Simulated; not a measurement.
# Timings for C8H10F6O: PBE, MP2 and more

C8H10F6O (SMILES FCC(F)(F)CCC1(F)CC(F)(F)CO1) has 25 atoms, and is taken here as neutral and with spin multiplicity 1. A run at the MP2/def2-SVP level (260 basis functions) finished in 3.8 s, on 6 threads of an Intel Xeon 6975P-C (Granite Rapids), building on an earlier run.

Neighbour distances: C–F 1.35 to 1.39 Å, C–O 1.38 to 1.41 Å, C–C 1.51 to 1.53 Å, C–H 1.10 Å. Single points, computed with an electronic-structure code. Settings: no search from other starts. Hardware for each run: 6 threads of an Intel Xeon 6975P-C (Granite Rapids).

| Method | Basis | Energy (hartree) | Correlation energy (hartree) | HOMO–LUMO gap (eV) | Dipole (D) | Wall time | Notes |
| --- | --- | --- | --- | --- | --- | --- | --- |
| PBE-D4 | def2-TZVP (525 functions) | −984.55660 | – | 7.11 | – | 3.8 s | started from an earlier run |
| r²SCAN-D4 | def2-TZVP (525 functions) | −985.13261 | – | 8.03 | 1.70 | 8.0 s | started from an earlier run; also forces |
| HF | STO-3G (85 functions) | −967.19716 | – | 22.74 | – | 0.45 s |  |
| PBE0-D4 | def2-TZVP (525 functions) | −984.59074 | – | 9.64 | 1.74 | 17 s | started from an earlier run; also forces |
| MP2 | def2-SVP (260 functions) | −981.86851 | −2.35730 | – | – | 3.8 s | 15 frozen orbitals; started from an earlier run |

No ratio to PBE-D4/def2-TZVP is drawn for r²SCAN-D4/def2-TZVP, PBE0-D4/def2-TZVP or MP2/def2-SVP, since the runs differ in settings.

The MP2/def2-SVP run was launched with `dft run in.yaml --threads 6 --pin off --events-out ev --progress --plain --max-ram 7833MiB`.

Each time is the wall time of a single run on a host shared with other jobs, which makes it rough. The program was a development build of December 2026, and later builds may differ in speed. Results belong to these settings; their convergence is not shown here.
